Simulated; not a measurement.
# What r²SCAN and CCSD(T) cost for InBGeH4Cl

InBGeH4Cl has 8 atoms, and is taken here with a charge of +1 and with spin multiplicity 1. A run at the CCSD(T)/def2-SVP level (110 basis functions) needed 9.0 s, on 2 threads of an Intel Xeon 6975P-C (Granite Rapids).

Neighbour distances include: In–Cl 2.78 Å, Ge–Cl 2.32 Å, B–Ge 2.07 Å, Ge–H 1.53 Å. Single points, run with an electronic-structure code. Settings: core potential. Each run used 2 threads of an Intel Xeon 6975P-C (Granite Rapids).
- PBE0 (def2-TZVPD, 229 functions; also forces): 6.9 s; energy −2753.96085 hartree, HOMO–LUMO gap 5.56 eV
- MP2 (def2-TZVPP, 227 functions; 19 frozen orbitals): 5.4 s; energy −2751.74582 hartree, correlation energy −0.79479 hartree
- CCSD(T) (def2-SVP, 110 functions; 19 frozen orbitals): 9.0 s; energy −2751.05345 hartree, correlation energy −0.55354 hartree

No ratio to PBE0/def2-TZVPD is drawn for MP2/def2-TZVPP or CCSD(T)/def2-SVP, since the runs differ in settings.

Another geometry was used too. Neighbour distances include: In–Cl 2.61 Å, Ge–Cl 2.25 Å, B–Ge 2.02 Å, Ge–H 1.51 Å. Single point, computed with an electronic-structure code. Settings: def2-SVP (110 functions); no search from other starts; core potential. r²SCAN-D4 took 1.2 s on 2 threads of an Intel Xeon 6975P-C (Granite Rapids). Result: energy −2753.97158 hartree, HOMO–LUMO gap 4.64 eV.

The CCSD(T)/def2-SVP run was launched with `dft run input.yaml --threads 2 --pin off --max-ram 4350MiB --events-out events.jsonl --progress --plain --runs-dir runs`.

Each time is the wall time of a single run on a host shared with other jobs, which makes it rough. The times of the program are those of a development build of December 2026. Unless noted, its times include a search for a lower state from other starts. Results belong to these settings; their convergence is not shown here.
